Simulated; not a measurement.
# The cost of calculations on C3H9N6Ru

C3H9N6Ru has 19 atoms, and is taken here with a charge of −1 and with spin multiplicity 3, which need not be its ground state. A run at the PBE0-D4/def2-TZVP level (373 basis functions) finished in 2.8 min, on 4 threads of an Arm Neoverse V1. Every run below took under five minutes.

Neighbour distances include: Ru–N 2.07 Å, Ru–C 2.52 Å, C–N 1.32 Å, N–H 1.01 Å. Single points, computed with an electronic-structure code. Settings: def2-TZVP (373 functions); unrestricted; no search from other starts; core potential. Hardware for each run: 4 threads of an Arm Neoverse V1.
- PBE-D4 (started from an earlier run): 45 s; energy −542.84633 hartree
- r²SCAN-D4 (started from an earlier run): 86 s; energy −543.11798 hartree
- PBE0-D4: 2.8 min; energy −542.79034 hartree

No ratio to PBE-D4 is drawn for r²SCAN-D4 or PBE0-D4, because of different settings or a start from an earlier run. The highest filled level lies above zero in at least one run, where the extra charge is then held only by the finite basis.

The PBE0-D4 run was launched with `dft run in.yaml --threads 4 --pin off --events-out ev --progress --plain --max-ram 6963MiB`.

Each time is the wall time of a single run on a host shared with other jobs, which makes it rough. The program was a development build of December 2026, and later builds may differ in speed. Results belong to these settings; their convergence is not shown here.
